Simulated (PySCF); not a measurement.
# What B97-2 and PBE0 cost for C4H4N

C4H4N (SMILES [c-]1cc[nH]c1) has 9 atoms, and is taken here with a charge of −1 and with spin multiplicity 1. A run at the PBE0-D3(BJ)/ma-def2-TZVP level (199 basis functions) took 6.5 s in PySCF, on 1 thread of an Arm Neoverse V1. Every run below took under ten seconds.

Neighbour distances: C–N 1.37 to 1.40 Å, C–C 1.39 to 1.45 Å, N–H 1.01 Å, C–H 1.09 to 1.10 Å. Single points, computed with PySCF 2.14.0 (with in-house routines). Settings: ma-def2-TZVP (199 functions); density fitting. Hardware for each run: 1 thread of an Arm Neoverse V1.
- B97-2: 6.1 s; energy −209.50833 hartree, HOMO–LUMO gap 2.48 eV
- CAM-B3LYP-D3(BJ): 7.6 s; energy −209.47944 hartree, HOMO–LUMO gap 4.38 eV
- PBE0-D3(BJ): 6.5 s; energy −209.34271 hartree, HOMO–LUMO gap 2.67 eV

The highest filled level lies above zero in at least one run, where the extra charge is then held only by the finite basis.

Each time is the wall time of a single run on a shared host, where other jobs can slow it. The results hold for the settings shown, and need not be converged.
